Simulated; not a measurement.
# Timings for Si15N16O8: PBEsol and PBE0

The system is a supercell of composition Si15N16O8 with a charge of −2 per cell. A run at the PBE0 level (39 atoms, 1×1×1 shifted k mesh) needed 2.7 min, on 8 threads of an Arm Neoverse V1, building on an earlier run. Every run below took under five minutes.

Cell: 39 atoms, edges of 7.355, 10.161 and 10.489 Å, angles of 41.7°, 66.8° and 71.5°, 12.28 Å³ per atom. Single points with forces, run with an electronic-structure code. Settings: plane waves to 420 eV with PAW (an earlier set); a 1×1×1 shifted k mesh; spin-polarised; total moment held. Each run used 8 threads of an Arm Neoverse V1.

| Method | Gap (eV) | Largest force (eV/Å) | Net moment (μB) | Wall time | Notes |
| --- | --- | --- | --- | --- | --- |
| PBEsol | 0.06 | 3.746 | 2.00 | 8.2 s |  |
| PBE0 | 1.80 | 5.053 | 2.00 | 2.7 min | started from an earlier run |

No cost ratio is given, since the runs differ in settings. From PBEsol to PBE0 the gap goes from 0.06 to 1.80 eV. At one k point in this cell, the results of PBE0 may be off. The forces show that the atoms are well away from equilibrium.

The PBE0 run was launched with `dft run input.yaml --threads 8 --pin off --max-ram 18841MiB --backend cpu --events-out ev --progress --plain --runs-dir out`.

Times are wall-clock times, each measured once on a host shared with other jobs, which makes it rough. The program was a development build of December 2026, and later builds may differ in speed. With spin, its times can include a search for a lower state. Gaps lie between the cell's highest filled and lowest empty level on the k mesh. The 1×1×1 mesh is coarse, and a denser one would cost more. The results hold for the settings shown, and need not be converged.
